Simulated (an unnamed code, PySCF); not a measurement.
# What r²SCAN and CCSD(T) cost for C3H11OPSi

C3H11OPSi (SMILES CC(C)O[SiH2]P) has 17 atoms, and is taken here as neutral and with spin multiplicity 1. A run at the CCSD(T)/def2-SVP level (147 basis functions) took 21 s in the unnamed code, on 4 threads of an Arm Neoverse V2.

Neighbour distances include: Si–P 2.27 Å, Si–O 1.68 Å, C–O 1.44 Å, C–C 1.52 to 1.53 Å. Single points, computed with the unnamed code. Hardware for each run: 4 threads of an Arm Neoverse V2.

| Method | Basis | Energy (hartree) | Correlation energy (hartree) | Wall time | Notes |
| --- | --- | --- | --- | --- | --- |
| MP2 | def2-TZVPP (362 functions) | −825.72982 | −1.04748 | 7.8 s | 14 frozen orbitals |
| CCSD(T) | def2-SVP (147 functions) | −825.18643 | −0.94981 | 21 s | 14 frozen orbitals |

No ratio is drawn from the two times, since the runs differ in settings.

Another geometry was used too. Neighbour distances include: Si–P 2.25 Å, Si–O 1.61 Å, C–O 1.41 Å, C–C 1.52 Å. TDDFT calculation with polarisability and fields on a grid, run with PySCF 2.14.0 (with in-house routines). Settings: def2-SVPD (219 functions); density fitting; PBE0 (6 singlets and 2 triplets). Result: lowest singlet excitation 6.34 eV, HOMO–LUMO gap 7.56 eV.

Another geometry was used too. Neighbour distances include: Si–P 2.24 Å, Si–O 1.61 Å, C–O 1.41 Å, C–C 1.52 Å. Single point, run with the unnamed code. Settings: def2-SVP (147 functions); no search from other starts. r²SCAN-D4 took 1.4 s on 4 threads of an Arm Neoverse V2. Result: energy −826.52910 hartree.

The CCSD(T)/def2-SVP run was launched with `dft run input.yaml --threads 4 --pin off --max-ram 7830MiB --events-out events.jsonl --progress --plain --runs-dir runs`.

Times are wall-clock times, each measured once on a host shared with other jobs, which makes it rough. The unnamed code was a development build of December 2026, and later builds may differ in speed. Unless noted, its times include a search for a lower state from other starts. The results hold for the settings shown, and need not be converged.
